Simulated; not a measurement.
# What r²SCAN and CCSD(T) cost for C5H9F2N

C5H9F2N (SMILES CC(F)(F)C1CCN1) has 17 atoms, and is taken here as neutral and with spin multiplicity 1. A run at the CCSD(T)/def2-SVP level (157 basis functions) finished in 63 s, on 4 threads of an Arm Neoverse V1.

Neighbour distances include: C–F 1.38 Å, C–N 1.47 to 1.48 Å, C–C 1.51 to 1.55 Å, N–H 1.03 Å. Single points, computed with an electronic-structure code. Each one ran with 4 threads of an Arm Neoverse V1.

| Method | Basis | Energy (hartree) | Correlation energy (hartree) | Wall time | Notes |
| --- | --- | --- | --- | --- | --- |
| MP2 | def2-TZVPP (374 functions) | −449.60572 | −1.54799 | 12 s | 8 frozen orbitals |
| CCSD(T) | def2-SVP (157 functions) | −448.86358 | −1.32940 | 63 s | 8 frozen orbitals |

No ratio is drawn from the two times, since the runs differ in settings.

Another geometry was used too. Neighbour distances include: C–F 1.36 to 1.37 Å, C–N 1.46 to 1.47 Å, C–C 1.52 to 1.54 Å, N–H 1.01 Å. Single point, computed with an electronic-structure code. Settings: def2-SVP (157 functions); no search from other starts. r²SCAN-D4 took 2.2 s on 4 threads of an Arm Neoverse V1. Result: energy −449.79022 hartree.

The CCSD(T)/def2-SVP run was launched with `dft run input.yaml --threads 4 --pin off --max-ram 7830MiB --events-out events.jsonl --progress --plain --runs-dir runs`.

Each time is the wall time of a single run on a host shared with other jobs, which makes it rough. The program was a development build of December 2026, and later builds may differ in speed. Unless noted, its times include a search for a lower state from other starts. The results hold for the settings shown, and need not be converged.
